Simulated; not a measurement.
The cost of calculations on SnSi2H2ClF

SnSi2H2ClF has 7 atoms, and is taken here as neutral and with spin multiplicity 1. A run at the r²SCAN-D4/def2-SVP level (104 basis functions) took 2.8 s, on 2 threads of an Intel Xeon Platinum 8259CL (Cascade Lake). Every run below took under ten seconds.

Neighbour distances include: Sn–Cl 2.37 Å, Sn–Si 2.69 Å, Si–Si 2.30 Å, Si–F 1.65 Å. No bond of normal length joins SnSi2HClF and H, which come within 2.23 Å. Single points, run with an electronic-structure code. Each run used 2 threads of an Intel Xeon Platinum 8259CL (Cascade Lake).

Method     Basis                     Energy (hartree)  HOMO–LUMO gap (eV)  Wall time  Notes
r²SCAN-D4  def2-SVP (104 functions)  −1354.06629       1.00                2.8 s      no search from other starts; core potential
HF         STO-3G (61 functions)     −7088.18285       –                   1.4 s

No cost ratio is given, since the runs differ in settings.

The r²SCAN-D4/def2-SVP run was launched with:
    dft run input.yaml --threads 2 --pin off --max-ram 4350MiB --events-out events.jsonl --progress --plain --runs-dir runs

Times are wall-clock times, each measured once on a host shared with other jobs, which makes it rough. The times of the program are those of a development build of December 2026. Unless noted, its times include a search for a lower state from other starts. Results belong to these settings; their convergence is not shown here.
